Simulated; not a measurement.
# How long does PBE0 take for HfPt3?

HfPt3 has 4 atoms, and is taken here as neutral and with spin multiplicity 3, which need not be its ground state. A run at the PBE0-D4/def2-TZVPD level (172 basis functions) finished in 17 s, on 4 threads of an Arm Neoverse V2.

Neighbour distances: Pt–Pt 2.83 Å, Hf–Pt 2.37 to 2.42 Å. Single points, computed with an electronic-structure code. Settings: def2-TZVPD (172 functions); unrestricted; no search from other starts; core potential. Each one ran with 4 threads of an Arm Neoverse V2.

| Method | Energy (hartree) | Wall time | Notes |
| --- | --- | --- | --- |
| PBE-D4 | −406.31194 | 11 s | started from an earlier run |
| r²SCAN-D4 | −406.30319 | 48 s | started from an earlier run |
| PBE0-D4 | −406.06414 | 17 s |  |

No ratio to PBE-D4 is drawn for r²SCAN-D4 or PBE0-D4, because of different settings or a start from an earlier run.

The PBE0-D4 run was launched with `dft run in.yaml --threads 4 --pin off --events-out ev --progress --plain --max-ram 3916MiB`.

Each time is the wall time of a single run on a shared host, where other jobs can slow it. The times of the program are those of a development build of December 2026. Results belong to these settings; their convergence is not shown here.
